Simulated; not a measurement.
# The cost of calculations on Al3H6F3

Al3H6F3 has 12 atoms, and is taken here as neutral and with spin multiplicity 1. A run at the r²SCAN-D4/def2-SVP level (126 basis functions) took 1.2 s, on 2 threads of an AMD EPYC 9R45 (Zen 5). Every run below took under ten seconds.

Neighbour distances: Al–Al 2.58 to 2.94 Å, Al–F 1.66 to 1.91 Å, Al–H 1.52 to 1.59 Å. No bond of normal length joins Al3H4F3, H and H, which come within 0.93 Å. Single points, computed with an electronic-structure code. Hardware for each run: 2 threads of an AMD EPYC 9R45 (Zen 5).

| Method | Basis | Energy (hartree) | Wall time | Notes |
| --- | --- | --- | --- | --- |
| r²SCAN-D4 | def2-SVP (126 functions) | −1029.92403 | 1.2 s | no search from other starts |
| HF | STO-3G (48 functions) | −1014.74654 | 0.18 s |  |

No ratio is drawn from the two times, since the runs differ in settings.

The r²SCAN-D4/def2-SVP run was launched with `dft run input.yaml --threads 2 --pin off --max-ram 4350MiB --events-out events.jsonl --progress --plain --runs-dir runs`.

Each time is the wall time of a single run on a host shared with other jobs, which makes it rough. The times of the program are those of a development build of December 2026. Unless noted, its times include a search for a lower state from other starts. The results hold for the settings shown, and need not be converged.
